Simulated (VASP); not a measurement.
# Timings for ThGa: PBE and HSE06

The system is a crystal of composition ThGa. A run at the HSE06 level (2 atoms, 6×6×6 k mesh) took 94 min in VASP, with 1 MPI rank on an AMD EPYC (Zen 5).

Cell: 2 atoms, space group P4/mmm, edges of 3.440, 3.440 and 4.213 Å, angles of 90°, 24.94 Å³ per atom. Single points with forces and stress, computed with VASP 6.6.1. Settings: no spin polarisation. Each one ran with 1 MPI rank on an AMD EPYC (Zen 5).
- PBE (plane waves to 500 eV with PAW (Ga_d, Th); 10×10×8 mesh): 59 s; no gap, pressure 0.3 GPa
- HSE06 (plane waves to 400 eV with PAW (Ga_d, Th); 6×6×6 mesh): 94 min; no gap, pressure 0.0 GPa

No cost ratio is given, since the runs differ in settings. The time of HSE06 includes a first step with PBE, which took 22 s.

Each step of the HSE06 run was launched with `mpirun -np 1 vasp_std > vasp.out`.

Times are wall-clock times, each measured once on a host shared with other jobs, which makes it rough. Results belong to these settings; their convergence is not shown here.
